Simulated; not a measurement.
# YbCl2 at 3 levels of theory: results, times and hardware

The system is a crystal of composition YbCl2. A run at the HSE06 level (6 atoms, 4×4×6 k mesh) took 19 min, on 4 threads of an Arm Neoverse V1.

Cell: 6 atoms, space group Pnnm, edges of 6.434, 6.554 and 4.174 Å, angles of 90°, 29.34 Å³ per atom. Single points, run with an electronic-structure code. Settings: no spin polarisation. Each one ran with 4 threads of an Arm Neoverse V1.

| Method | Basis | k mesh | Gap (eV) | Pressure (GPa) | Largest force (eV/Å) | Wall time | Notes |
| --- | --- | --- | --- | --- | --- | --- | --- |
| PBE | PAW, 420 eV | 4×4×8 | 0.75 | 0.0 | 0.000 | 39 s | also forces, stress, bands on a path, DOS, Bader charges, populations and fields on a grid |
| r²SCAN | PAW, 500 eV | 4×4×8 | 1.02 | – | – | 14 s | started from an earlier run; also analysis of states |
| HSE06 | PAW, 420 eV | 4×4×6 | 3.24 | 0.5 | 0.006 | 19 min | also forces, stress, bands on a path, DOS, populations and fields on a grid |

No ratio to PBE is drawn for r²SCAN or HSE06, since the runs differ in settings.

The HSE06 run was launched with `dft run input.yaml --threads 4 --pin off --max-ram 8192MiB --backend cpu --events-out ev --progress --plain --runs-dir out`.

Each time is the wall time of a single run on a host shared with other jobs, which makes it rough. The times of the program are those of a development build of December 2026. Gaps are read on the k mesh, which can miss the band edges. Results belong to these settings; their convergence is not shown here.
